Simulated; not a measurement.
# Timings for Ge62P: PBEsol and HSE06

The system is a supercell of composition Ge62P with a charge of +1 per cell. A run at the HSE06 level (63 atoms, 1×1×1 shifted k mesh) needed 85 s, on one NVIDIA H100 GPU and 4 threads of an AMD EPYC 7R13 (Zen 3). Every run below took under five minutes.

Cell: 63 atoms, edges of 11.351 Å, angles of 90°, 23.22 Å³ per atom. Single point with forces, populations, fields on a grid and analysis of states, run with an electronic-structure code. Settings: plane waves to 420 eV with PAW; a 1×1×1 shifted k mesh; no spin polarisation; symmetry off. HSE06 took 85 s on one NVIDIA H100 GPU and 4 threads of an AMD EPYC 7R13 (Zen 3). Result: largest force 0.174 eV/Å.

At one k point in this cell, the results of HSE06 may be off.

Starting cell: 63 atoms, edges of 11.351 Å, angles of 90°, 23.22 Å³ per atom. Its atoms' positions may differ from those above. Relaxation of the atoms, run with an electronic-structure code. Further output: populations. Settings: plane waves to 420 eV with PAW; a 1×1×1 shifted k mesh; no spin polarisation; symmetry off. PBEsol took 16 s on one NVIDIA H100 GPU and 4 threads of an AMD EPYC 7R13 (Zen 3). Result: gap 0.66 eV.

The HSE06 run was launched with `dft run in.yaml --threads 4 --pin off --max-ram 42750MiB --runs-dir r --events-out ev --progress --plain --backend cuda --devices 0, --max-vram 37GiB`.

Each time is the wall time of a single run on a host shared with other jobs, which makes it rough. Other jobs may have used the GPU too. The times of the program are those of a development build of December 2026. Gaps lie between the cell's highest filled and lowest empty level on the k mesh. The results hold for the settings shown, and need not be converged.
